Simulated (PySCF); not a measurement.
# What B3LYP and PBE0 cost for C5H10O2Si

C5H10O2Si (SMILES C=CC[Si](O)(O)C=C) has 18 atoms, and is taken here as neutral and with spin multiplicity 1. An NMR calculation at the PBE0/def2-SVPD level (250 basis functions) needed 71 s in PySCF, on 1 thread of an Arm Neoverse V1. Every run below took under five minutes.

Neighbour distances include: Si–O 1.63 to 1.64 Å, Si–C 1.89 to 1.91 Å, C–C 1.32 to 1.49 Å, O–H 0.95 Å. NMR calculations, run with PySCF 2.14.0 (with in-house routines). Settings: density fitting. Each one ran with 1 thread of an Arm Neoverse V1.
- B3LYP (pcSseg-1, 193 functions; also field gradients): 28 s; mean C shielding 66.5 ppm, mean H shielding 27.69 ppm, HOMO–LUMO gap 6.14 eV
- PBE0 (def2-SVPD, 250 functions): 71 s; mean C shielding 87.1 ppm, mean H shielding 27.62 ppm, HOMO–LUMO gap 6.50 eV

No ratio is drawn from the two times, since the runs differ in settings.

Times are wall-clock times, each measured once on a shared host, where other jobs can slow it. Results belong to these settings; their convergence is not shown here.
